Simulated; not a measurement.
SnH3SF: results and run times by method

SnH3SF (SMILES [F][SnH2][SH]) has 6 atoms, and is taken here as neutral and with spin multiplicity 1. A run at the CCSD(T)/def2-QZVPP level (299 basis functions) finished in 3.9 s, on one NVIDIA H100 GPU and 2 threads of an AMD EPYC 7R13 (Zen 3). Every run below took under ten seconds.

Neighbour distances: Sn–S 2.38 Å, Sn–F 1.92 Å, Sn–H 1.70 Å, S–H 1.34 Å. Single points, computed with an electronic-structure code. Settings: core potential.

Method        Basis                       Energy (hartree)  Correlation energy (hartree)  HOMO–LUMO gap (eV)  Dipole (D)  Wall time  Hardware                                            Notes
LDA           def2-TZVPP (165 functions)  −711.87256        –                             4.68                –           0.96 s     2 threads, AMD EPYC 7R13 (Zen 3)
revPBE-D4     def2-TZVPP (165 functions)  −714.19163        –                             4.83                –           1.4 s      2 threads, AMD EPYC 7R13 (Zen 3)
B97M-V        def2-TZVPP (165 functions)  −714.11146        –                             5.43                –           4.5 s      2 threads, AMD EPYC 7R13 (Zen 3)
r²SCAN-D4     def2-TZVPP (165 functions)  −714.25617        –                             5.37                2.48        3.0 s      2 threads, AMD EPYC 7R13 (Zen 3)                    also forces
CAM-B3LYP-D4  def2-TZVPP (165 functions)  −714.21831        –                             9.27                –           2.2 s      2 threads, AMD EPYC 7R13 (Zen 3)
HSE06-D4      def2-TZVPP (165 functions)  −714.00118        –                             6.21                –           2.9 s      2 threads, AMD EPYC 7R13 (Zen 3)
PBE0-D4       def2-TZVPP (165 functions)  −714.01479        –                             6.98                –           1.7 s      2 threads, AMD EPYC 7R13 (Zen 3)
PBE-QIDH      def2-TZVPP (165 functions)  −713.71869        –                             –                   –           3.4 s      2 threads, AMD EPYC 7R13 (Zen 3)                    10 frozen orbitals
RPA@PBE       def2-TZVPP (165 functions)  −713.28657        −1.16654                      –                   –           2.8 s      2 threads, AMD EPYC 7R13 (Zen 3)                    10 frozen orbitals
CCSD(T)       def2-TZVPP (165 functions)  −712.97734        −0.80426                      –                   –           2.2 s      1 × NVIDIA H100 + 2 threads, AMD EPYC 7R13 (Zen 3)  10 frozen orbitals
CCSD(T)       def2-QZVPP (299 functions)  −713.22775        −1.03557                      –                   –           3.9 s      1 × NVIDIA H100 + 2 threads, AMD EPYC 7R13 (Zen 3)  10 frozen orbitals

At the same numerical settings on the same kind of machine, PBE0-D4/def2-TZVPP took about 1.2 times as long as revPBE-D4/def2-TZVPP, PBE-QIDH/def2-TZVPP about 2.4 times and RPA@PBE/def2-TZVPP about 2.0 times. No ratio to revPBE-D4/def2-TZVPP is drawn for some of the others, because of different hardware or settings or possibly different loads on the hosts.

The CCSD(T)/def2-QZVPP run was launched with:
    dft run in.yaml --threads 2 --pin off --events-out ev --progress --plain --max-ram 22528MiB --backend cuda --devices 0, --max-vram 18GiB

Times are wall-clock times, each measured once on a host shared with other jobs, which makes it rough. Other jobs may have used the GPU too. The program was a development build of December 2026, and later builds may differ in speed. Unless noted, its times include a search for a lower state from other starts. Results belong to these settings; their convergence is not shown here.
